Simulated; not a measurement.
# The cost of calculations on GeH2SO

GeH2SO (SMILES [OH][GeH][S-]) has 5 atoms, and is taken here with a charge of −1 and with spin multiplicity 2. A run at the CCSD(T)/def2-SVPD level (104 basis functions) took 25 s, on 2 threads of an Intel Xeon Platinum 8259CL (Cascade Lake). Every run below took under a minute.

Neighbour distances: Ge–S 2.14 Å, Ge–O 1.86 Å, Ge–H 1.59 Å, O–H 0.96 Å. Single points, run with an electronic-structure code. Settings: unrestricted. Hardware for each run: 2 threads of an Intel Xeon Platinum 8259CL (Cascade Lake).
- PBE0 (def2-TZVPD, 158 functions; also forces): 6.3 s; energy −2551.27272 hartree
- MP2 (def2-TZVPPD, 179 functions; 15 frozen orbitals): 5.4 s; energy −2549.71214 hartree, correlation energy −0.67020 hartree
- CCSD(T) (def2-SVPD, 104 functions; 15 frozen orbitals): 25 s; energy −2549.16073 hartree, correlation energy −0.60462 hartree

No ratio to PBE0/def2-TZVPD is drawn for MP2/def2-TZVPPD or CCSD(T)/def2-SVPD, since the runs differ in settings.

The CCSD(T)/def2-SVPD run was launched with `dft run input.yaml --threads 2 --pin off --max-ram 4350MiB --events-out events.jsonl --progress --plain --runs-dir runs`.

Each time is the wall time of a single run on a shared host, where other jobs can slow it. The program was a development build of December 2026, and later builds may differ in speed. Unless noted, its times include a search for a lower state from other starts. The results hold for the settings shown, and need not be converged.
